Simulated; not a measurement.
# CHGeMgS at 4 levels of theory: results, times and hardware

CHGeMgS (SMILES [S-][Mg-]1[CH]=[Ge+]1) has 5 atoms, and is taken here with a charge of −1 and with spin multiplicity 1. A run at the CCSD(T)/def2-SVPD level (114 basis functions) took 29 s, on 2 threads of an Intel Xeon at 2.5 GHz (Skylake/Cascade Lake). Every run below took under a minute.

Neighbour distances include: Mg–Ge 3.00 Å, Ge–C 1.74 Å, Mg–S 2.21 Å, Mg–C 2.21 Å. Single points, computed with an electronic-structure code. Hardware for each run: 2 threads of an Intel Xeon at 2.5 GHz (Skylake/Cascade Lake).
- PBE0 (def2-TZVPD, 181 functions; also forces): 13 s; energy −2713.49825 hartree, HOMO–LUMO gap 2.52 eV
- MP2 (def2-TZVPPD, 194 functions; 16 frozen orbitals): 17 s; energy −2711.79031 hartree, correlation energy −0.79082 hartree
- CCSD(T) (def2-SVPD, 114 functions; 16 frozen orbitals): 29 s; energy −2711.09008 hartree, correlation energy −0.59671 hartree

No ratio to PBE0/def2-TZVPD is drawn for MP2/def2-TZVPPD or CCSD(T)/def2-SVPD, since the runs differ in settings.

Another geometry was used too. Neighbour distances include: Mg–Ge 2.72 Å, Ge–C 1.73 Å, Mg–S 2.21 Å, Mg–C 2.30 Å. Single point, computed with an electronic-structure code. Settings: def2-SVPD (114 functions); no search from other starts. r²SCAN-D4 took 3.9 s on 2 threads of an Intel Xeon at 2.5 GHz (Skylake/Cascade Lake). Result: energy −2713.47127 hartree.

The CCSD(T)/def2-SVPD run was launched with `dft run input.yaml --threads 2 --pin off --max-ram 4350MiB --events-out events.jsonl --progress --plain --runs-dir runs`.

Times are wall-clock times, each measured once on a host shared with other jobs, which makes it rough. The times of the program are those of a development build of December 2026. Unless noted, its times include a search for a lower state from other starts. The results hold for the settings shown, and need not be converged.
